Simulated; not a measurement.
CCl3NOSn at 11 levels of theory: results, times and hardware

CCl3NOSn (SMILES O=C=[N][Sn]([Cl])([Cl])[Cl]) has 7 atoms, and is taken here as neutral and with spin multiplicity 1. A run at the CCSD(T)/def2-TZVPP level (269 basis functions) needed 5.1 min, on 4 threads of an Intel Xeon Platinum 8488C (Sapphire Rapids). Every run below took under ten minutes.

Neighbour distances: Sn–Cl 2.28 to 2.29 Å, Sn–N 1.98 Å, C–O 1.16 Å, C–N 1.21 Å. Single points, run with an electronic-structure code. Settings: core potential. Each run used 4 threads of an Intel Xeon Platinum 8488C (Sapphire Rapids).

Method      Basis                       Energy (hartree)  Correlation energy (hartree)  HOMO–LUMO gap (eV)  Dipole (D)  Wall time  Notes
LDA         def2-TZVPP (269 functions)  −1757.16904       –                             3.83                –           1.8 s
BLYP-D4     def2-TZVPP (269 functions)  −1763.19505       –                             3.85                –           2.0 s
B97M-V      def2-TZVPP (269 functions)  −1762.88262       –                             4.59                –           7.5 s
r²SCAN-D4   def2-TZVPP (269 functions)  −1763.17522       –                             4.44                0.78        4.8 s      also forces
HSE06-D4    def2-TZVPP (269 functions)  −1762.60602       –                             5.49                –           4.9 s
PBE0-D4     def2-TZVPP (269 functions)  −1762.63817       –                             6.27                –           4.6 s
r²SCANh-D4  def2-TZVPP (269 functions)  −1763.14664       –                             5.30                –           6.5 s
PBE-QIDH    def2-TZVPP (269 functions)  −1762.15760       –                             –                   –           7.0 s      22 frozen orbitals
MP2         def2-QZVPP (463 functions)  −1761.11148       −1.74328                      –                   –           20 s       22 frozen orbitals
RPA@PBE     def2-TZVPP (269 functions)  −1761.39349       −2.17149                      –                   –           6.5 s      22 frozen orbitals
CCSD(T)     def2-TZVPP (269 functions)  −1760.84100       −1.52143                      –                   –           5.1 min    22 frozen orbitals

On like hardware and at like settings, PBE-QIDH/def2-TZVPP took about 4.0 times as long as LDA/def2-TZVPP, RPA@PBE/def2-TZVPP about 3.7 times and CCSD(T)/def2-TZVPP about 170 times. No ratio to LDA/def2-TZVPP is drawn for r²SCAN-D4/def2-TZVPP or MP2/def2-QZVPP, since the runs differ in settings.

The CCSD(T)/def2-TZVPP run was launched with:
    dft run in.yaml --threads 4 --pin off --events-out ev --progress --plain --max-ram 11315MiB

Each time is the wall time of a single run on a host shared with other jobs, which makes it rough. The program was a development build of December 2026, and later builds may differ in speed. Unless noted, its times include a search for a lower state from other starts. The results hold for the settings shown, and need not be converged.
